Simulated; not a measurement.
# MgAlNO2: results and run times by method

MgAlNO2 has 5 atoms, and is taken here as neutral and with spin multiplicity 1. A run at the r²SCAN-D4/def2-SVP level (78 basis functions) finished in 2.5 s, on 1 thread of an Arm Neoverse V2. Every run below took under ten seconds.

Neighbour distances include: Mg–Al 2.87 Å, Al–O 1.66 Å, Mg–O 1.98 to 2.57 Å, Mg–N 2.58 Å. Single points, run with an electronic-structure code. Each one ran with 1 thread of an Arm Neoverse V2.

| Method | Basis | Energy (hartree) | Wall time | Notes |
| --- | --- | --- | --- | --- |
| r²SCAN-D4 | def2-SVP (78 functions) | −647.16508 | 2.5 s | no search from other starts |
| HF | STO-3G (33 functions) | −637.39645 | 0.18 s |  |

No ratio is drawn from the two times, since the runs differ in settings.

The r²SCAN-D4/def2-SVP run was launched with `dft run input.yaml --threads 1 --pin off --max-ram 2610MiB --events-out events.jsonl --progress --plain --runs-dir runs`.

Each time is the wall time of a single run on a host shared with other jobs, which makes it rough. The times of the program are those of a development build of December 2026. Unless noted, its times include a search for a lower state from other starts. The results hold for the settings shown, and need not be converged.
